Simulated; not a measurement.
# Timings for C3HF2: HF and r²SCAN

C3HF2 (SMILES FC1=C(F)[CH]1) has 6 atoms, and is taken here as neutral and with spin multiplicity 2. A run at the r²SCAN-D4/def2-SVP level (75 basis functions) needed 1.6 s, on 1 thread of an Intel Xeon 6975P-C (Granite Rapids). Every run below took under ten seconds.

Neighbour distances: C–F 1.31 to 1.36 Å, C–C 1.33 to 1.49 Å, C–H 1.06 Å. Single points, computed with an electronic-structure code. Settings: unrestricted. Each one ran with 1 thread of an Intel Xeon 6975P-C (Granite Rapids).

| Method | Basis | Energy (hartree) | Wall time | Notes |
| --- | --- | --- | --- | --- |
| r²SCAN-D4 | def2-SVP (75 functions) | −314.03512 | 1.6 s | no search from other starts |
| HF | STO-3G (26 functions) | −308.68542 | 0.12 s |  |

No cost ratio is given, since the runs differ in settings.

The r²SCAN-D4/def2-SVP run was launched with `dft run input.yaml --threads 1 --pin off --max-ram 2610MiB --events-out events.jsonl --progress --plain --runs-dir runs`.

Each time is the wall time of a single run on a host shared with other jobs, which makes it rough. The program was a development build of December 2026, and later builds may differ in speed. Unless noted, its times include a search for a lower state from other starts. Results belong to these settings; their convergence is not shown here.
